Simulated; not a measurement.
What r²SCAN and PBE0 cost for InN2H

InN2H has 4 atoms, and is taken here as neutral and with spin multiplicity 1. A geometry optimisation at the PBE0/def2-TZVP level (118 basis functions) finished in 1.7 min, on 1 thread of an Arm Neoverse V1.

Neighbour distances: In–N 2.43 Å, N–N 1.12 Å, In–H 1.98 Å. Single points, run with an electronic-structure code. Each run used 1 thread of an AMD EPYC (Zen 3).

Method     Basis                    Energy (hartree)  HOMO–LUMO gap (eV)  Wall time  Notes
r²SCAN-D4  def2-SVP (59 functions)  −300.13598        2.97                4.2 s      no search from other starts; core potential
HF         STO-3G (38 functions)    −5790.83453       –                   1.6 s

No cost ratio is given, since the runs differ in settings. A busy host probably lengthened the run of r²SCAN-D4/def2-SVP.

Neighbour distances at the start: In–N 2.62 Å, N–N 1.11 Å, In–H 2.05 Å. Geometry optimisation, computed with an electronic-structure code. Settings: def2-TZVP (118 functions); core potential. PBE0 took 1.7 min on 1 thread of an Arm Neoverse V1. Result: energy −300.15814 hartree, dipole 0.81 D.

The PBE0/def2-TZVP run was launched with:
    dft run in.yaml --threads 1 --pin off --events-out ev --progress --plain --max-ram 2176MiB

Times are wall-clock times, each measured once on a shared host, where other jobs can slow it. The times of the program are those of a development build of December 2026. Unless noted, its times include a search for a lower state from other starts. The results hold for the settings shown, and need not be converged.
